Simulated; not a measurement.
# Timings for C14H8S2: PBE and PBE0

C14H8S2 has 24 atoms, and is taken here with a charge of −1 and with spin multiplicity 2. A run at the PBE0-D4/def2-SVP level (272 basis functions) took 24 s, on 4 threads of an Arm Neoverse V1. Every run below took under a minute.

Neighbour distances: C–S 1.75 to 1.76 Å, C–C 1.39 to 1.43 Å, C–H 1.10 Å. Single points, run with an electronic-structure code. Settings: def2-SVP (272 functions); unrestricted; no search from other starts. Each run used 4 threads of an Arm Neoverse V1.

| Method | Energy (hartree) | Wall time | Notes |
| --- | --- | --- | --- |
| PBE-D4 | −1333.12565 | 13 s | started from an earlier run |
| PBE0-D4 | −1333.22487 | 24 s |  |

No cost ratio is given, since the runs differ in settings. The highest filled level lies above zero in at least one run, where the extra charge is then held only by the finite basis.

The PBE0-D4 run was launched with `dft run in.yaml --threads 4 --pin off --events-out ev --progress --plain --max-ram 6963MiB`.

Times are wall-clock times, each measured once on a shared host, where other jobs can slow it. The times of the program are those of a development build of December 2026. The results hold for the settings shown, and need not be converged.
